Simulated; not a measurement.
# The cost of calculations on Au6

The system is an interface cell of composition Au6. A relaxation of the atoms and part of the cell at the r²SCAN level (6 atoms, 18×18×6 k mesh) finished in 87 s, on 4 threads of an Intel Xeon Platinum 8488C (Sapphire Rapids). Every run below took under five minutes.

Starting cell: 6 atoms, edges of 2.916, 2.916 and 14.287 Å, angles of 90°, 90° and 120°. Relaxation of the atoms and part of the cell, computed with an electronic-structure code. Further output: fields on a grid. Settings: plane waves to 500 eV with PAW (an earlier set); an 18×18×6 k mesh; no spin polarisation. r²SCAN took 87 s on 4 threads of an Intel Xeon Platinum 8488C (Sapphire Rapids). Result: no gap.

Another structure of this composition, at the start: 6 atoms, edges of 2.940, 2.940 and 14.404 Å, angles of 90°, 90° and 120°. Relaxation of the atoms and part of the cell, computed with an electronic-structure code. Further output: fields on a grid. Settings: plane waves to 600 eV with PAW (an earlier set); an 18×18×6 k mesh; no spin polarisation. PBE took 43 s on 4 threads of an Intel Xeon 6975P-C (Granite Rapids). Result: no gap.

The r²SCAN run was launched with `dft run input.yaml --threads 4 --pin off --max-ram 10240MiB --backend cpu --events-out ev --progress --plain --runs-dir out`.

Times are wall-clock times, each measured once on a host shared with other jobs, which makes it rough. The times of the program are those of a development build of December 2026. Results belong to these settings; their convergence is not shown here.
